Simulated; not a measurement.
# Timings for C4H5BBrN: r²SCAN, CCSD(T) and more

C4H5BBrN (SMILES Bn1ccc(Br)c1) has 12 atoms, and is taken here as neutral and with spin multiplicity 1. A run at the CCSD(T)/def2-SVP level (141 basis functions) needed 85 s, on 2 threads of an Intel Xeon at 2.5 GHz (Skylake/Cascade Lake). Every run below took under five minutes.

Neighbour distances include: C–Br 1.87 Å, C–N 1.40 Å, C–C 1.37 to 1.44 Å, B–N 1.42 Å. Single points, run with an electronic-structure code. Hardware for each run: 2 threads of an Intel Xeon at 2.5 GHz (Skylake/Cascade Lake).

| Method | Basis | Energy (hartree) | Correlation energy (hartree) | Wall time | Notes |
| --- | --- | --- | --- | --- | --- |
| MP2 | def2-TZVPP (304 functions) | −2807.22796 | −1.20907 | 36 s | 15 frozen orbitals |
| CCSD(T) | def2-SVP (141 functions) | −2806.52077 | −1.07443 | 85 s | 15 frozen orbitals |

No ratio is drawn from the two times, since the runs differ in settings.

Another geometry was used too. Neighbour distances include: C–Br 1.88 Å, C–N 1.38 Å, C–C 1.36 to 1.43 Å, B–N 1.41 Å. Single point, run with an electronic-structure code. Settings: def2-SVP (141 functions); no search from other starts. r²SCAN-D4 took 4.8 s on 2 threads of an Intel Xeon at 2.5 GHz (Skylake/Cascade Lake). Result: energy −2808.56250 hartree, HOMO–LUMO gap 3.64 eV.

The CCSD(T)/def2-SVP run was launched with `dft run input.yaml --threads 2 --pin off --max-ram 5220MiB --events-out events.jsonl --progress --plain --runs-dir runs`.

Each time is the wall time of a single run on a host shared with other jobs, which makes it rough. The program was a development build of December 2026, and later builds may differ in speed. Unless noted, its times include a search for a lower state from other starts. Results belong to these settings; their convergence is not shown here.
